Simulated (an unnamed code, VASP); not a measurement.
# The cost of calculations on Li2Ge2N3

The system is a crystal of composition Li2Ge2N3. A run at the r²SCAN level (7 atoms, 10×10×6 k mesh) finished in 54 s in the unnamed code, on 1 thread of an Arm Neoverse V2.

Starting cell: 7 atoms, space group C2/m, edges of 5.449, 5.449 and 5.196 Å, angles of 114.7°, 114.7° and 31.4°, 10.34 Å³ per atom. Relaxation of cell and atoms, run with VASP 6.6.1. Settings: plane waves to 750 eV with PAW (Ge_d, Li_sv, N); a 6×6×4 k mesh; no spin polarisation; PBE. Result: relaxed volume 10.68 Å³/atom, no gap.

Another cell: 7 atoms, space group C2/m, edges of 5.383, 5.383 and 5.366 Å, angles of 107.7°, 107.7° and 33.4°, 11.60 Å³ per atom. Single point with forces and stress, run with the unnamed code. Settings: plane waves to 500 eV with PAW; a 10×10×6 k mesh; no spin polarisation. r²SCAN took 54 s on 1 thread of an Arm Neoverse V2. Result: no gap, pressure −4.3 GPa, largest force 0.432 eV/Å.

The r²SCAN run was launched with `dft run input.yaml --threads 1 --pin off --max-ram 2560MiB --backend cpu --events-out ev --progress --plain --runs-dir out`.

Each time is the wall time of a single run on a host shared with other jobs, which makes it rough. The unnamed code was a development build of December 2026, and later builds may differ in speed. Results belong to these settings; their convergence is not shown here.
